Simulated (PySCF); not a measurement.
# How long does PBE0 take for C6H9BO2?

C6H9BO2 (SMILES OB(O)C1=CCC=CC1) has 18 atoms, and is taken here as neutral and with spin multiplicity 1. An NMR calculation at the PBE0/pcSseg-1 level (198 basis functions) needed 28 s in PySCF, on 1 thread of an AMD EPYC 7B13 (Zen 3).

Neighbour distances include: B–O 1.35 to 1.36 Å, C–C 1.32 to 1.51 Å, B–C 1.58 Å, O–H 0.96 Å. NMR calculations, run with PySCF 2.14.0 (with in-house routines). Settings: pcSseg-1 (198 functions); density fitting. Each one ran with 1 thread of an AMD EPYC 7B13 (Zen 3).

| Method | Mean C shielding (ppm) | Mean H shielding (ppm) | HOMO–LUMO gap (eV) | Wall time | Notes |
| --- | --- | --- | --- | --- | --- |
| CAM-B3LYP | 81.4 | 27.52 | 8.97 | 35 s |  |
| PBE0 | 84.9 | 27.39 | 6.50 | 28 s | also field gradients |

No cost ratio is given, since the runs differ in settings.

Each time is the wall time of a single run on a host shared with other jobs, which makes it rough. Results belong to these settings; their convergence is not shown here.
